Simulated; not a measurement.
# C7H4ClN at 2 levels of theory: results, times and hardware

C7H4ClN (SMILES C#Cc1ccc(Cl)cn1) has 13 atoms, and is taken here as neutral and with spin multiplicity 1. A run at the r²SCAN-D4/def2-SVP level (150 basis functions) took 2.1 s, on 4 threads of an Arm Neoverse V1.

Neighbour distances: C–Cl 1.73 Å, C–N 1.31 to 1.33 Å, C–C 1.20 to 1.42 Å, C–H 1.05 to 1.08 Å. Single points, run with an electronic-structure code. Each one ran with 4 threads of an Arm Neoverse V1.

| Method | Basis | Energy (hartree) | Wall time | Notes |
| --- | --- | --- | --- | --- |
| r²SCAN-D4 | def2-SVP (150 functions) | −783.42802 | 2.1 s | no search from other starts |
| HF | STO-3G (53 functions) | −772.36042 | 0.24 s |  |

No ratio is drawn from the two times, since the runs differ in settings.

The r²SCAN-D4/def2-SVP run was launched with `dft run input.yaml --threads 4 --pin off --max-ram 7830MiB --events-out events.jsonl --progress --plain --runs-dir runs`.

Each time is the wall time of a single run on a shared host, where other jobs can slow it. The times of the program are those of a development build of December 2026. Unless noted, its times include a search for a lower state from other starts. Results belong to these settings; their convergence is not shown here.
